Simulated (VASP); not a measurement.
# CdAl2Pb4: results and run times by method

The system is a crystal of composition CdAl2Pb4. A run at the r²SCAN level (7 atoms, 6×6×6 k mesh) finished in 18 min in VASP, with 1 MPI rank on an AMD EPYC (Zen 5).

Cell: 7 atoms, space group I4/mmm, edges of 6.415 Å, angles of 104.8°, 104.8° and 119.2°, 28.40 Å³ per atom. Single points with forces and stress, run with VASP 6.6.1. Settings: a 6×6×6 k mesh; no spin polarisation.

| Method | Basis | Gap (eV) | Pressure (GPa) | Largest force (eV/Å) | Wall time | Hardware |
| --- | --- | --- | --- | --- | --- | --- |
| PBE | PAW (Al, Cd, Pb_d), 500 eV | none | 0.0 | 0.004 | 4.2 min | 1 MPI rank, Intel Xeon |
| r²SCAN | PAW (Al, Cd, Pb_d), 550 eV | none | −1.1 | 0.042 | 18 min | 1 MPI rank, AMD EPYC (Zen 5) |

No ratio is drawn from the two times, since the runs differ in hardware and settings. The time of r²SCAN includes a first step with PBE, which took 4.7 min.

Each step of the r²SCAN run was launched with `mpirun -np 1 vasp_std > vasp.out`.

Times are wall-clock times, each measured once on a host shared with other jobs, which makes it rough. The results hold for the settings shown, and need not be converged.
